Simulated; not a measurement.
# What r²SCAN and PBE0 cost for B2NH2F

B2NH2F (SMILES B=NBF) has 6 atoms, and is taken here as neutral and with spin multiplicity 3, which need not be its ground state. A run at the PBE0/def2-TZVPD level (169 basis functions) needed 15 s, on 1 thread of an Arm Neoverse V2. Every run below took under a minute.

Neighbour distances: B–F 1.33 Å, B–N 1.25 to 1.41 Å, B–H 1.18 to 1.21 Å. Single point, computed with an electronic-structure code. Settings: def2-TZVPD (169 functions); unrestricted. PBE0 took 15 s on 1 thread of an Arm Neoverse V2. Result: energy −205.24845 hartree.

Another geometry was used too. Neighbour distances: B–F 1.32 Å, B–N 1.25 to 1.39 Å, B–H 1.14 to 1.17 Å. Single point, computed with an electronic-structure code. Settings: def2-SVP (66 functions); unrestricted; no search from other starts. r²SCAN-D4 took 2.8 s on 1 thread of an Arm Neoverse V2. Result: energy −205.13427 hartree.

The PBE0/def2-TZVPD run was launched with `dft run input.yaml --threads 1 --pin off --max-ram 2610MiB --events-out events.jsonl --progress --plain --runs-dir runs`.

Each time is the wall time of a single run on a shared host, where other jobs can slow it. The program was a development build of December 2026, and later builds may differ in speed. Unless noted, its times include a search for a lower state from other starts. Results belong to these settings; their convergence is not shown here.
